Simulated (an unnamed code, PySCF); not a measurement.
Timings for ZrHCl3: PBE, CCSD(T) and more

ZrHCl3 has 5 atoms, and is taken here as neutral and with spin multiplicity 1. A run at the CCSD(T)/def2-TZVPP level (196 basis functions) took 66 s in the unnamed code, on 4 threads of an Arm Neoverse V2, building on an earlier run.

Neighbour distances: Zr–Cl 2.33 Å, Zr–H 1.83 Å. Single points, run with the unnamed code. Settings: no search from other starts; core potential; started from an earlier run. Each run used 4 threads of an Arm Neoverse V2.

Method     Basis                       Energy (hartree)  Correlation energy (hartree)  HOMO–LUMO gap (eV)  Wall time  Notes
LDA        def2-TZVP (157 functions)   −1423.94521       –                             4.02                0.80 s
PBE-D4     def2-TZVP (157 functions)   −1427.97858       –                             4.21                1.5 s
r²SCAN-D4  def2-TZVP (157 functions)   −1428.46306       –                             4.73                3.5 s
HF         def2-TZVP (157 functions)   −1425.89117       –                             13.58               1.1 s
B3LYP-D4   def2-TZVP (157 functions)   −1428.59811       –                             6.05                2.1 s
HSE06-D4   def2-TZVP (157 functions)   −1428.03668       –                             5.68                2.1 s
PBE0-D4    def2-TZVP (157 functions)   −1428.06102       –                             6.47                1.9 s
B2PLYP     def2-TZVP (157 functions)   −1428.03525       –                             –                   3.3 s      15 frozen orbitals
MP2        def2-TZVP (157 functions)   −1426.74882       −0.85764                      –                   1.4 s      15 frozen orbitals
RPA@PBE    def2-TZVP (157 functions)   −1427.19497       −1.37123                      –                   2.9 s      15 frozen orbitals
CCSD(T)    def2-TZVPP (196 functions)  −1426.89505       −0.99841                      –                   66 s       15 frozen orbitals

No ratio to PBE-D4/def2-TZVP is drawn for the higher levels, because of different settings or a start from an earlier run.

Another geometry was used too. Neighbour distances: Zr–Cl 2.32 Å, Zr–H 1.82 Å. Single points, run with PySCF 2.14.0. Settings: def2-TZVPP (196 functions); density fitting; core potential. Each run used 2 threads of an AMD EPYC 9R45 (Zen 5).

Method     Energy (hartree)  Correlation energy (hartree)  HOMO–LUMO gap (eV)  Dipole (D)  Notes
PBE-D4     −1427.98130       –                             4.24                0.28
r²SCAN-D4  −1428.46672       –                             4.77                0.21
PBE0-D4    −1428.06477       –                             6.51                0.14
B2PLYP     −1428.05463       –                             –                   –           15 frozen orbitals
MP2        −1426.80496       −0.90908                      –                   –           15 frozen orbitals
CCSD(T)    −1426.89578       −0.99990                      –                   –           15 frozen orbitals

MP2 gives 91 % of the correlation energy of CCSD(T).

The CCSD(T)/def2-TZVPP (unnamed code) run was launched with:
    dft run in.yaml --threads 4 --pin off --events-out ev --progress --plain --max-ram 3916MiB

Each time is the wall time of a single run on a host shared with other jobs, which makes it rough. The times of the unnamed code are those of a development build of December 2026. Results belong to these settings; their convergence is not shown here.
